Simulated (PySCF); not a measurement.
# C3H3BClF: results and run times by method

C3H3BClF (SMILES FBC1=C(Cl)C1) has 9 atoms, and is taken here as neutral and with spin multiplicity 1. An NMR calculation at the B3LYP/pcSseg-2 level (265 basis functions) finished in 25 s in PySCF, on 1 thread of an Intel Xeon Platinum 8488C (Sapphire Rapids).

Neighbour distances include: C–Cl 1.68 Å, B–F 1.33 Å, C–C 1.31 to 1.54 Å, B–C 1.53 Å. NMR calculations, computed with PySCF 2.14.0 (with in-house routines). Settings: pcSseg-2 (265 functions); density fitting.

| Method | Mean C shielding (ppm) | Mean H shielding (ppm) | HOMO–LUMO gap (eV) | Wall time | Hardware |
| --- | --- | --- | --- | --- | --- |
| KT3 | 87.1 | 28.44 | 3.59 | 34 s | 1 thread, Intel Xeon Platinum 8488C (Sapphire Rapids) |
| PBE | 78.7 | 28.20 | 3.48 | 34 s | 1 thread, Intel Xeon Platinum 8488C (Sapphire Rapids) |
| B3LYP | 77.7 | 28.48 | 5.05 | 25 s | 1 thread, Intel Xeon Platinum 8488C (Sapphire Rapids) |
| PBE0 | 83.4 | 28.33 | 5.45 | 30 s | 1 thread, Arm Neoverse V1 |

With matching settings and hardware, B3LYP took about 0.73 times as long as PBE. A ratio under one can come from fewer iterations or a quieter host. No ratio to PBE is drawn for PBE0, since the runs differ in hardware.

Times are wall-clock times, each measured once on a host shared with other jobs, which makes it rough. The results hold for the settings shown, and need not be converged.
